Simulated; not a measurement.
# C6H16F2N2Sn: results and run times by method

C6H16F2N2Sn has 27 atoms, and is taken here with a charge of +1 and with spin multiplicity 2. A run at the RPA@PBE/ANO-RCC-VTZP level (592 basis functions) finished in 25 s, on one NVIDIA H100 GPU and 11 threads of an AMD EPYC 7R13 (Zen 3). Every run below took under a minute.

Neighbour distances include: Sn–F 1.91 to 1.92 Å, Sn–N 1.99 to 2.00 Å, C–N 1.45 Å, C–C 1.51 Å. Single points, run with an electronic-structure code. Settings: unrestricted. Hardware for each run: one NVIDIA H100 GPU and 11 threads of an AMD EPYC 7R13 (Zen 3).

| Method | Basis | Energy (hartree) | Correlation energy (hartree) | Wall time | Notes |
| --- | --- | --- | --- | --- | --- |
| CAM-B3LYP | x2c-TZVPPall (594 functions) | −6724.51331 | – | 8.5 s | also forces |
| RPA@PBE | ANO-RCC-VTZP (592 functions) | −6722.65407 | −4.48784 | 25 s | no frozen orbitals |

No ratio is drawn from the two times, since the runs differ in settings.

The RPA@PBE/ANO-RCC-VTZP run was launched with `dft run in.yaml --threads 11 --pin off --events-out ev --progress --plain --max-ram 174080MiB --backend cuda --devices 0, --max-vram 75GiB`.

Times are wall-clock times, each measured once on a shared host, where other jobs can slow it. The program was a development build of December 2026, and later builds may differ in speed. Unless noted, its times include a search for a lower state from other starts. Results belong to these settings; their convergence is not shown here.
